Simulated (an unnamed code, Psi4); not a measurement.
# The cost of calculations on AgCl2

AgCl2 has 3 atoms, and is taken here with a charge of −1 and with spin multiplicity 3, which need not be its ground state. A run at the CCSD(T)/def2-TZVPPD level (158 basis functions) took 50 s in the unnamed code, on 4 threads of an Arm Neoverse V1, building on an earlier run.

Neighbour distances: Ag–Cl 2.41 Å. Single points, computed with the unnamed code. Settings: unrestricted; no search from other starts; core potential; started from an earlier run. Each one ran with 4 threads of an Arm Neoverse V1.

| Method | Basis | Energy (hartree) | Correlation energy (hartree) | Wall time | Notes |
| --- | --- | --- | --- | --- | --- |
| PBE-D4 | def2-TZVPD (132 functions) | −1067.13792 | – | 1.4 s |  |
| B97M-V | def2-TZVPD (132 functions) | −1067.24300 | – | 6.0 s |  |
| r²SCAN-D4 | def2-TZVPD (132 functions) | −1067.48865 | – | 3.9 s |  |
| HF | def2-TZVPD (132 functions) | −1065.17973 | – | 2.3 s |  |
| CAM-B3LYP-D4 | def2-TZVPD (132 functions) | −1067.48383 | – | 2.9 s |  |
| PBE0-D4 | def2-TZVPD (132 functions) | −1067.17992 | – | 2.3 s |  |
| ωB97X-V | def2-TZVPD (132 functions) | −1067.30788 | – | 6.5 s |  |
| MP2 | def2-TZVPD (132 functions) | −1066.04161 | −0.86188 | 1.6 s | 10 frozen orbitals |
| RPA@PBE | def2-TZVPD (132 functions) | −1066.41266 | −1.28916 | 2.6 s | 10 frozen orbitals |
| CCSD(T) | def2-TZVPPD (158 functions) | −1066.28918 | −1.10667 | 50 s | 10 frozen orbitals |

No ratio to PBE-D4/def2-TZVPD is drawn for the higher levels, because of different settings or a start from an earlier run. The highest filled level lies above zero in at least one run, where the extra charge is then held only by the finite basis.

Another geometry was used too. Neighbour distances: Ag–Cl 2.29 Å. Single points, computed with Psi4 1.11. Settings: def2-SVPD (88 functions); unrestricted; core potential. Each run used 1 thread of an Intel Xeon 6975P-C (Granite Rapids).

| Method | Energy (hartree) | Correlation energy (hartree) | Notes |
| --- | --- | --- | --- |
| ωB97X-V | −1066.91760 | – |  |
| DSD-PBEP86 | −1066.11701 | – | 10 frozen orbitals |
| MP3 | −1065.45708 | −0.65324 | 10 frozen orbitals |

The highest filled level lies above zero in at least one run, where the extra charge is then held only by the finite basis.

The CCSD(T)/def2-TZVPPD run was launched with `dft run in.yaml --threads 4 --pin off --events-out ev --progress --plain --max-ram 3916MiB`.

Each time is the wall time of a single run on a shared host, where other jobs can slow it. The unnamed code was a development build of December 2026, and later builds may differ in speed. The results hold for the settings shown, and need not be converged.
